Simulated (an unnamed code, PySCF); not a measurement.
# What r²SCAN and CCSD(T) cost for C7H8Cl

C7H8Cl (SMILES ClCC1=CC[CH+]C=C1) has 16 atoms, and is taken here with a charge of +1 and with spin multiplicity 1. A run at the CCSD(T)/def2-SVP level (156 basis functions) took 54 s in the unnamed code, on 4 threads of an Arm Neoverse V1.

Neighbour distances: C–Cl 1.77 Å, C–C 1.38 to 1.51 Å, C–H 1.09 to 1.12 Å. Single points, computed with the unnamed code. Each run used 4 threads of an Arm Neoverse V1.
- MP2 (def2-TZVPP, 371 functions; 12 frozen orbitals): 15 s; energy −730.34936 hartree, correlation energy −1.28538 hartree
- CCSD(T) (def2-SVP, 156 functions; 12 frozen orbitals): 54 s; energy −729.76333 hartree, correlation energy −1.15219 hartree

No ratio is drawn from the two times, since the runs differ in settings.

Another geometry was used too. Neighbour distances: C–Cl 1.81 Å, C–C 1.37 to 1.49 Å, C–H 1.08 to 1.10 Å. TDDFT calculation with polarisability, run with PySCF 2.14.0 (with in-house routines). Settings: def2-SVPD (231 functions); density fitting; PBE0 (6 singlets and 2 triplets). Result: lowest singlet excitation 2.87 eV, HOMO–LUMO gap 3.79 eV.

Another geometry was used too. Neighbour distances: C–Cl 1.79 Å, C–C 1.37 to 1.50 Å, C–H 1.08 to 1.10 Å. Single point, run with the unnamed code. Settings: def2-SVP (156 functions); no search from other starts. r²SCAN-D4 took 3.0 s on 4 threads of an Arm Neoverse V1. Result: energy −730.92523 hartree.

The CCSD(T)/def2-SVP run was launched with `dft run input.yaml --threads 4 --pin off --max-ram 7830MiB --events-out events.jsonl --progress --plain --runs-dir runs`.

Times are wall-clock times, each measured once on a host shared with other jobs, which makes it rough. The times of the unnamed code are those of a development build of December 2026. Unless noted, its times include a search for a lower state from other starts. Results belong to these settings; their convergence is not shown here.
